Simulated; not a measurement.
# Ca2HgPb: results and run times by method

The system is a crystal of composition Ca2HgPb. A relaxation of cell and atoms at the r²SCAN level (4 atoms, 8×8×8 k mesh) finished in 47 s, on 1 thread of an Arm Neoverse V2. Every run below took under a minute.

Starting cell: 4 atoms, space group Fm-3m, edges of 5.452 Å, angles of 60°, 28.66 Å³ per atom. Relaxations of cell and atoms, run with an electronic-structure code. Settings: an 8×8×8 k mesh; no spin polarisation. Hardware for each run: 1 thread of an Arm Neoverse V2.

| Method | Basis | Relaxed volume (Å³/atom) | Gap (eV) | Wall time |
| --- | --- | --- | --- | --- |
| PBE | PAW, 420 eV | 29.16 | 0.05 | 15 s |
| r²SCAN | PAW, 500 eV | 28.44 | 0.14 | 47 s |

No cost ratio is given, since the runs differ in settings.

The r²SCAN run was launched with `dft run input.yaml --threads 1 --pin off --max-ram 2560MiB --backend cpu --events-out ev --progress --plain --runs-dir out`.

Each time is the wall time of a single run on a host shared with other jobs, which makes it rough. The program was a development build of December 2026, and later builds may differ in speed. Gaps are read on the k mesh, which can miss the band edges. Results belong to these settings; their convergence is not shown here.
